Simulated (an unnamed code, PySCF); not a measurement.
# C3H9AlF3N: results and run times by method

C3H9AlF3N (SMILES [NH3+][AlH2-][CH2]CC(F)(F)F) has 17 atoms, and is taken here as neutral and with spin multiplicity 1. A run at the CCSD(T)/def2-SVP level (161 basis functions) took 76 s in the unnamed code, on 4 threads of an Arm Neoverse V1.

Neighbour distances include: Al–N 2.09 Å, Al–C 2.01 Å, C–F 1.34 to 1.36 Å, C–C 1.50 to 1.53 Å. Single points, computed with the unnamed code. Each one ran with 4 threads of an Arm Neoverse V1.

| Method | Basis | Energy (hartree) | Correlation energy (hartree) | Wall time | Notes |
| --- | --- | --- | --- | --- | --- |
| MP2 | def2-TZVPP (385 functions) | −715.35242 | −1.57194 | 13 s | 12 frozen orbitals |
| CCSD(T) | def2-SVP (161 functions) | −714.44938 | −1.32057 | 76 s | 12 frozen orbitals |

No ratio is drawn from the two times, since the runs differ in settings.

Another geometry was used too. Neighbour distances include: Al–N 2.07 Å, Al–C 2.03 Å, C–F 1.34 to 1.35 Å, C–C 1.50 to 1.53 Å. NMR calculation with field gradients and fields on a grid, computed with PySCF 2.14.0 (with in-house routines). Settings: pcSseg-1 (188 functions); density fitting; PBE0. Result: mean C shielding 126.9 ppm, mean H shielding 29.39 ppm, HOMO–LUMO gap 7.47 eV.

Another geometry was used too. Neighbour distances include: Al–N 2.06 Å, Al–C 2.03 Å, C–F 1.34 to 1.35 Å, C–C 1.51 to 1.54 Å. Single point, computed with the unnamed code. Settings: def2-SVP (161 functions); no search from other starts. r²SCAN-D4 took 2.5 s on 4 threads of an Arm Neoverse V1. Result: energy −715.79817 hartree.

The CCSD(T)/def2-SVP run was launched with `dft run input.yaml --threads 4 --pin off --max-ram 7830MiB --events-out events.jsonl --progress --plain --runs-dir runs`.

Times are wall-clock times, each measured once on a host shared with other jobs, which makes it rough. The times of the unnamed code are those of a development build of December 2026. Unless noted, its times include a search for a lower state from other starts. The results hold for the settings shown, and need not be converged.
